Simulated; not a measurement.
# How long does r²SCAN take for SnICl?

The system is a crystal of composition SnICl. A relaxation of cell and atoms at the r²SCAN+rVV10 level (12 atoms, 4×6×2 k mesh) finished in 3.5 min, on 4 threads of an Arm Neoverse V1.

Starting cell: 12 atoms, space group Pnma, edges of 8.343, 4.309 and 10.073 Å, angles of 90°, 30.17 Å³ per atom. Relaxation of cell and atoms, computed with an electronic-structure code. Settings: plane waves to 500 eV with PAW; a 4×6×2 k mesh; no spin polarisation. r²SCAN+rVV10 took 3.5 min on 4 threads of an Arm Neoverse V1. Result: relaxed volume 31.60 Å³/atom, gap 2.73 eV.

Starting cell: 12 atoms, space group Pnma, edges of 8.790, 4.410 and 10.428 Å, angles of 90°, 33.69 Å³ per atom. Relaxation of cell and atoms, run with an electronic-structure code. Settings: plane waves to 420 eV with PAW; a 4×6×4 k mesh; no spin polarisation. PBE-D3(BJ) took 13 min on 1 thread of an Arm Neoverse V1. Result: relaxed volume 30.90 Å³/atom, gap 2.35 eV.

The r²SCAN+rVV10 run was launched with `dft run input.yaml --threads 4 --pin off --max-ram 4608MiB --backend cpu --events-out ev --progress --plain --runs-dir out`.

Each time is the wall time of a single run on a host shared with other jobs, which makes it rough. The times of the program are those of a development build of December 2026. Gaps are read on the k mesh, which can miss the band edges. Results belong to these settings; their convergence is not shown here.
